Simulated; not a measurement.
# C2H8SiSn: results and run times by method

C2H8SiSn has 12 atoms, and is taken here as neutral and with spin multiplicity 1. A run at the CCSD(T)/def2-SVP level (112 basis functions) finished in 15 s, on 2 threads of an Arm Neoverse V2. Every run below took under a minute.

Neighbour distances include: Sn–Si 2.89 Å, Sn–C 2.30 Å, Si–C 1.85 to 1.88 Å, Sn–H 1.81 Å. Single points, run with an electronic-structure code. Settings: core potential. Each one ran with 2 threads of an Arm Neoverse V2.
- PBE0 (def2-TZVPD, 245 functions; also forces): 11 s; energy −584.62792 hartree, HOMO–LUMO gap 4.61 eV, dipole 1.01 D
- MP2 (def2-TZVPP, 266 functions; 11 frozen orbitals): 8.7 s; energy −583.50622 hartree, correlation energy −0.80845 hartree
- CCSD(T) (def2-SVP, 112 functions; 11 frozen orbitals): 15 s; energy −583.07521 hartree, correlation energy −0.57767 hartree

No ratio to PBE0/def2-TZVPD is drawn for MP2/def2-TZVPP or CCSD(T)/def2-SVP, since the runs differ in settings.

The CCSD(T)/def2-SVP run was launched with `dft run input.yaml --threads 2 --pin off --max-ram 4350MiB --events-out events.jsonl --progress --plain --runs-dir runs`.

Each time is the wall time of a single run on a host shared with other jobs, which makes it rough. The times of the program are those of a development build of December 2026. Unless noted, its times include a search for a lower state from other starts. The results hold for the settings shown, and need not be converged.
